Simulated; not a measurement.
# Pb10Se10: results and run times by method

The system is a slab of composition Pb10Se10. A run at the HSE06 level (20 atoms, 4×4×1 k mesh) took 29 s, on one NVIDIA GB200 GPU and 8 threads of an Arm Neoverse V2.

Cell: 20 atoms, edges of 4.313, 4.313 and 40.450 Å, angles of 90°. Single point with forces, populations and analysis of states, run with an electronic-structure code. Settings: plane waves to 420 eV with PAW; a 4×4×1 k mesh; no spin polarisation. HSE06 took 29 s on one NVIDIA GB200 GPU and 8 threads of an Arm Neoverse V2. Result: gap 0.97 eV, largest force 0.115 eV/Å.

Starting cell: 20 atoms, edges of 4.313, 4.313 and 40.450 Å, angles of 90°. Its atoms' positions may differ from those above. Relaxation of the atoms, computed with an electronic-structure code. Further output: populations. Settings: plane waves to 420 eV with PAW; a 6×6×1 k mesh; no spin polarisation. PBEsol took 7.8 s on one NVIDIA GB200 GPU and 8 threads of an Arm Neoverse V2. Result: gap 0.52 eV.

The HSE06 run was launched with `dft run in.yaml --threads 8 --pin off --max-ram 118750MiB --runs-dir r --events-out ev --progress --plain --backend cuda --devices 0, --max-vram 170GiB`.

Each time is the wall time of a single run on a host shared with other jobs, which makes it rough. Other jobs may have used the GPU too. The times of the program are those of a development build of December 2026. Gaps lie between the cell's highest filled and lowest empty level on the k mesh. The results hold for the settings shown, and need not be converged.
